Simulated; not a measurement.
# How long does CAM-B3LYP take for C3H9FMoO3S?

C3H9FMoO3S (SMILES C[O][Mo]([F])(=[S])([O]C)[O]C) has 18 atoms, and is taken here as neutral and with spin multiplicity 3, which need not be its ground state. A run at the CAM-B3LYP-D3(BJ)/def2-TZVP level (348 basis functions) took 9.0 s, on one NVIDIA H100 GPU and 4 threads of an AMD EPYC 7R13 (Zen 3).

Neighbour distances include: Mo–S 2.10 Å, Mo–F 1.91 Å, Mo–O 1.84 to 1.87 Å, C–O 1.39 to 1.40 Å. Single point, run with an electronic-structure code. Settings: def2-TZVP (348 functions); unrestricted; core potential. CAM-B3LYP-D3(BJ) took 9.0 s on one NVIDIA H100 GPU and 4 threads of an AMD EPYC 7R13 (Zen 3). Result: energy −911.73111 hartree.

Another geometry was used too. Neighbour distances include: Mo–S 2.02 Å, Mo–F 1.87 Å, Mo–O 1.72 to 2.10 Å, Mo–C 2.87 Å. The geometry need not be a minimum. Single point, run with an electronic-structure code. Settings: def2-mTZVPP (258 functions); unrestricted; core potential. PBEsol-D3(BJ)-ATM took 30 s on 4 threads of an AMD EPYC 7R13 (Zen 3). Result: energy −908.88224 hartree.

The CAM-B3LYP-D3(BJ)/def2-TZVP run was launched with `dft run in.yaml --threads 4 --pin off --events-out ev --progress --plain --max-ram 41984MiB --backend cuda --devices 0, --max-vram 37GiB`.

Each time is the wall time of a single run on a shared host, where other jobs can slow it. Other jobs may have used the GPU too. The program was a development build of December 2026, and later builds may differ in speed. Unless noted, its times include a search for a lower state from other starts. The results hold for the settings shown, and need not be converged.
